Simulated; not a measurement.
# How long does r²SCAN take for WMoSe4?

The system is a crystal of composition WMoSe4. A run at the r²SCAN level (6 atoms, 8×4×6 k mesh) took 13 s, on 4 threads of an Intel Xeon 6975P-C (Granite Rapids), building on an earlier run. Every run below took under a minute.

Cell: 6 atoms, space group Pmm2, edges of 3.321, 8.155 and 5.754 Å, angles of 90°, 25.97 Å³ per atom. Single points, computed with an electronic-structure code. Settings: no spin polarisation. Each run used 4 threads of an Intel Xeon 6975P-C (Granite Rapids).
- PBE (plane waves to 420 eV with PAW; 6×2×4 mesh; also forces and stress): 2.5 s; gap 1.43 eV, pressure 0.0 GPa
- r²SCAN (plane waves to 500 eV with PAW; 8×4×6 mesh; started from an earlier run; also analysis of states): 13 s; gap 1.63 eV

No cost ratio is given, since the runs differ in settings.

The r²SCAN run was launched with `dft run input.yaml --threads 4 --pin off --max-ram 8192MiB --backend cpu --events-out ev --progress --plain --runs-dir out`.

Times are wall-clock times, each measured once on a shared host, where other jobs can slow it. The times of the program are those of a development build of December 2026. Gaps are read on the k mesh, which can miss the band edges. The results hold for the settings shown, and need not be converged.
